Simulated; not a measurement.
C12H14CoN2O4S2: results and run times by method

C12H14CoN2O4S2 has 35 atoms, and is taken here with a charge of −1 and with spin multiplicity 1. A run at the RPA@PBE/def2-SVP level (389 basis functions) finished in 7.0 s, on one NVIDIA H100 GPU and 2 threads of an AMD EPYC 7R13 (Zen 3), building on an earlier run. Every run below took under ten seconds.

Neighbour distances include: Co–O 1.91 Å, Co–N 1.88 Å, C–S 1.63 Å, C–O 1.27 Å. Single points, computed with an electronic-structure code. Settings: no search from other starts. Hardware for each run: one NVIDIA H100 GPU and 2 threads of an AMD EPYC 7R13 (Zen 3).

Method        Basis                       Energy (hartree)  Correlation energy (hartree)  HOMO–LUMO gap (eV)  Wall time  Notes
PBE-D4        def2-SVP (389 functions)    −3052.88966       –                             1.24                3.7 s      started from an earlier run
r²SCAN-D4     def2-TZVP (761 functions)   −3055.37299       –                             1.88                7.0 s      density fitting; started from an earlier run; also forces
HF            6-31G (243 functions)       −3046.85508       –                             10.67               2.7 s
B3LYP-D3(BJ)  def2-mTZVP (481 functions)  −3055.93343       –                             –                   3.5 s      density fitting
HSE06-D4      def2-TZVP (761 functions)   −3054.30098       –                             3.20                6.5 s      density fitting; started from an earlier run
PBE0-D4       def2-SVP (389 functions)    −3052.93804       –                             3.78                4.3 s      started from an earlier run
MP2           def2-SVP (389 functions)    −3049.65947       −3.27914                      –                   5.5 s      33 frozen orbitals; started from an earlier run
RPA@PBE       def2-SVP (389 functions)    −3051.25470       −5.24951                      –                   7.0 s      33 frozen orbitals; started from an earlier run

No ratio to PBE-D4/def2-SVP is drawn for the higher levels, because of different settings or a start from an earlier run.

The RPA@PBE/def2-SVP run was launched with:
    dft run in.yaml --threads 2 --pin off --events-out ev --progress --plain --max-ram 22528MiB --backend cuda --devices 0, --max-vram 18GiB

Times are wall-clock times, each measured once on a shared host, where other jobs can slow it. Other jobs may have used the GPU too. The times of the program are those of a development build of December 2026. The results hold for the settings shown, and need not be converged.
